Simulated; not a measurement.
# What PBE and CCSD(T) cost for C3H8BNSi

C3H8BNSi (SMILES CN=CB1C[SiH2]1) has 14 atoms, and is taken here as neutral and with spin multiplicity 1. A run at the CCSD(T)/def2-TZVPP level (309 basis functions) needed 17 min, on 4 threads of an Arm Neoverse V2.

Neighbour distances include: Si–C 1.98 Å, B–Si 1.92 Å, C–N 1.27 to 1.44 Å, B–C 1.50 to 1.55 Å. Single points, run with an electronic-structure code. Hardware for each run: 4 threads of an Arm Neoverse V2.

| Method | Basis | Energy (hartree) | Correlation energy (hartree) | HOMO–LUMO gap (eV) | Dipole (D) | Wall time | Notes |
| --- | --- | --- | --- | --- | --- | --- | --- |
| PBE-D4 | def2-TZVPP (309 functions) | −487.81017 | – | 2.51 | 2.34 | 3.1 s | also forces |
| r²SCAN-D4 | def2-TZVPP (309 functions) | −488.07170 | – | 2.98 | 2.39 | 6.0 s | also forces |
| PBE0-D4 | def2-TZVPP (309 functions) | −487.85770 | – | 4.70 | – | 3.6 s |  |
| ωB97M-V | def2-TZVPP (309 functions) | −488.09767 | – | 8.85 | 2.43 | 15 s | also forces |
| ωB97X-V | def2-TZVPP (309 functions) | −488.11041 | – | 9.16 | – | 9.5 s |  |
| B2PLYP | def2-TZVPP (309 functions) | −487.91206 | – | – | – | 7.5 s | 10 frozen orbitals |
| MP2 | def2-QZVPP (595 functions) | −487.30526 | −0.98089 | – | – | 41 s | 10 frozen orbitals |
| CCSD(T) | def2-TZVPP (309 functions) | −487.32688 | −1.02024 | – | – | 17 min | 10 frozen orbitals |

With matching settings and hardware, r²SCAN-D4/def2-TZVPP took about 1.9 times as long as PBE-D4/def2-TZVPP, and ωB97M-V/def2-TZVPP about 4.7 times. No ratio to PBE-D4/def2-TZVPP is drawn for the other higher levels, since the runs differ in settings.

The CCSD(T)/def2-TZVPP run was launched with `dft run in.yaml --threads 4 --pin off --events-out ev --progress --plain --max-ram 10444MiB`.

Each time is the wall time of a single run on a shared host, where other jobs can slow it. The times of the program are those of a development build of December 2026. Unless noted, its times include a search for a lower state from other starts. The results hold for the settings shown, and need not be converged.
